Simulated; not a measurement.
How long does r²SCAN take for CH3O3?

CH3O3 (SMILES O.[O][C]O) has 7 atoms, and is taken here as neutral and with spin multiplicity 2. A run at the r²SCAN-D4/def2-SVP level (71 basis functions) took 2.8 s, on 1 thread of an Arm Neoverse V2. Every run below took under ten seconds.

Neighbour distances: C–O 1.20 to 1.28 Å, O–H 0.96 to 1.01 Å. No bond of normal length joins CHO2 and H2O, which come within 1.76 Å. Single points, run with an electronic-structure code. Settings: unrestricted. Each run used 1 thread of an Arm Neoverse V2.

Method     Basis                    Energy (hartree)  Wall time  Notes
r²SCAN-D4  def2-SVP (71 functions)  −265.20240        2.8 s      no search from other starts
HF         STO-3G (23 functions)    −260.56384        0.18 s

No cost ratio is given, since the runs differ in settings.

The r²SCAN-D4/def2-SVP run was launched with:
    dft run input.yaml --threads 1 --pin off --max-ram 2610MiB --events-out events.jsonl --progress --plain --runs-dir runs

Each time is the wall time of a single run on a shared host, where other jobs can slow it. The program was a development build of December 2026, and later builds may differ in speed. Unless noted, its times include a search for a lower state from other starts. The results hold for the settings shown, and need not be converged.
